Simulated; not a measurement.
# C3H6O2SeSi: results and run times by method

C3H6O2SeSi (SMILES CO[SiH]1OC=C[Se]1) has 13 atoms, and is taken here as neutral and with spin multiplicity 1. A run at the CCSD(T)/def2-SVP level (150 basis functions) needed 45 s, on 4 threads of an Arm Neoverse V1.

Neighbour distances include: Si–Se 2.30 Å, C–Se 1.93 Å, Si–O 1.65 to 1.70 Å, C–O 1.36 to 1.42 Å. Single points, computed with an electronic-structure code. Hardware for each run: 4 threads of an Arm Neoverse V1.

| Method | Basis | Energy (hartree) | Correlation energy (hartree) | Wall time | Notes |
| --- | --- | --- | --- | --- | --- |
| MP2 | def2-TZVPP (329 functions) | −2957.14888 | −1.34112 | 11 s | 19 frozen orbitals |
| CCSD(T) | def2-SVP (150 functions) | −2956.24973 | −1.16916 | 45 s | 19 frozen orbitals |

No cost ratio is given, since the runs differ in settings.

Another geometry was used too. Neighbour distances include: Si–Se 2.28 Å, C–Se 1.90 Å, Si–O 1.61 to 1.64 Å, C–O 1.35 to 1.40 Å. Single point, computed with an electronic-structure code. Settings: def2-SVP (150 functions); no search from other starts. r²SCAN-D4 took 2.0 s on 4 threads of an Arm Neoverse V1. Result: energy −2958.73607 hartree.

The CCSD(T)/def2-SVP run was launched with `dft run input.yaml --threads 4 --pin off --max-ram 7830MiB --events-out events.jsonl --progress --plain --runs-dir runs`.

Each time is the wall time of a single run on a shared host, where other jobs can slow it. The program was a development build of December 2026, and later builds may differ in speed. Unless noted, its times include a search for a lower state from other starts. The results hold for the settings shown, and need not be converged.
